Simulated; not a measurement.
# How long does CCSD(T) take for CH2OSSi?

CH2OSSi has 6 atoms, and is taken here with a charge of +1 and with spin multiplicity 2. A run at the CCSD(T)/def2-TZVPP level (174 basis functions) took 2.0 min, on 2 threads of an Arm Neoverse V2.

Neighbour distances include: Si–S 2.12 Å, C–S 1.86 Å, Si–C 1.84 Å, C–O 1.18 Å. Single points, run with an electronic-structure code. Settings: unrestricted. Hardware for each run: 2 threads of an Arm Neoverse V2.

| Method | Basis | Energy (hartree) | Correlation energy (hartree) | Wall time | Notes |
| --- | --- | --- | --- | --- | --- |
| PBE-D4 | def2-TZVPP (174 functions) | −801.50421 | – | 4.0 s |  |
| r²SCAN-D4 | def2-TZVPP (174 functions) | −801.82680 | – | 9.5 s |  |
| B3LYP-D4 | def2-TZVPP (174 functions) | −801.97520 | – | 6.0 s |  |
| PBE0-D4 | def2-TZVPP (174 functions) | −801.54919 | – | 7.0 s |  |
| ωB97M-V | def2-TZVPP (174 functions) | −801.85428 | – | 19 s |  |
| B2PLYP | def2-TZVPP (174 functions) | −801.60493 | – | 12 s | 12 frozen orbitals |
| MP2 | def2-QZVPP (314 functions) | −800.79151 | −0.66957 | 49 s | 12 frozen orbitals |
| CCSD(T) | def2-TZVPP (174 functions) | −800.79589 | −0.69896 | 2.0 min | 12 frozen orbitals |

No ratio to PBE-D4/def2-TZVPP is drawn for the higher levels, because of different settings or searches for a lower state.

The CCSD(T)/def2-TZVPP run was launched with `dft run in.yaml --threads 2 --pin off --events-out ev --progress --plain --max-ram 4352MiB`.

Times are wall-clock times, each measured once on a host shared with other jobs, which makes it rough. The program was a development build of December 2026, and later builds may differ in speed. Unless noted, its times include a search for a lower state from other starts. The results hold for the settings shown, and need not be converged.
